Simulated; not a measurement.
NaVO2: results and run times by method

The system is a crystal of composition NaVO2. A relaxation of cell and atoms at the r²SCAN level (4 atoms, 18×18×18 k mesh) took 4.4 min, on 1 thread of an AMD EPYC 9R14 (Zen 4).

Starting cell: 4 atoms, space group R-3m, edges of 5.610 Å, angles of 31°, 10.37 Å³ per atom. Relaxations of cell and atoms, run with an electronic-structure code. Further output: populations. Settings: an 18×18×18 k mesh; spin-polarised.

Method  Basis        Relaxed volume (Å³/atom)  Gap (eV)  Net moment (μB)  Wall time  Hardware
PBE     PAW, 420 eV  10.59                     none      2.00             8.7 min    1 thread, Arm Neoverse V1
r²SCAN  PAW, 500 eV  10.36                     0.14      2.00             4.4 min    1 thread, AMD EPYC 9R14 (Zen 4)

No cost ratio is given, since the runs differ in hardware and settings.

The r²SCAN run was launched with:
    dft run input.yaml --threads 1 --pin off --max-ram 2560MiB --backend cpu --events-out ev --progress --plain --runs-dir out

Each time is the wall time of a single run on a shared host, where other jobs can slow it. The program was a development build of December 2026, and later builds may differ in speed. With spin, its times can include a search for a lower state. Gaps are read on the k mesh, which can miss the band edges. Some runs may not have reached the lowest state. Results belong to these settings; their convergence is not shown here.
